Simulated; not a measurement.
# What PBE and r²SCAN cost for PdHg

The system is a crystal of composition PdHg. A run at the r²SCAN level (2 atoms, 18×18×14 k mesh) took 2.8 min, on 1 thread of an Arm Neoverse N1. Every run below took under five minutes.

Cell: 2 atoms, space group P4/mmm, edges of 3.079, 3.079 and 3.798 Å, angles of 90°, 18.00 Å³ per atom. Single points with forces, stress, bands on a path, DOS, Bader charges, populations and fields on a grid, run with an electronic-structure code. Settings: an 18×18×14 k mesh; no spin polarisation. Each run used 1 thread of an Arm Neoverse N1.

| Method | Basis | Gap (eV) | Pressure (GPa) | Wall time |
| --- | --- | --- | --- | --- |
| PBE | PAW, 420 eV | none | 0.0 | 87 s |
| r²SCAN | PAW, 500 eV | none | −3.4 | 2.8 min |

No ratio is drawn from the two times, since the runs differ in settings.

The r²SCAN run was launched with `dft run input.yaml --threads 1 --pin off --max-ram 2560MiB --backend cpu --events-out ev --progress --plain --runs-dir out`.

Times are wall-clock times, each measured once on a shared host, where other jobs can slow it. The times of the program are those of a development build of December 2026. The results hold for the settings shown, and need not be converged.
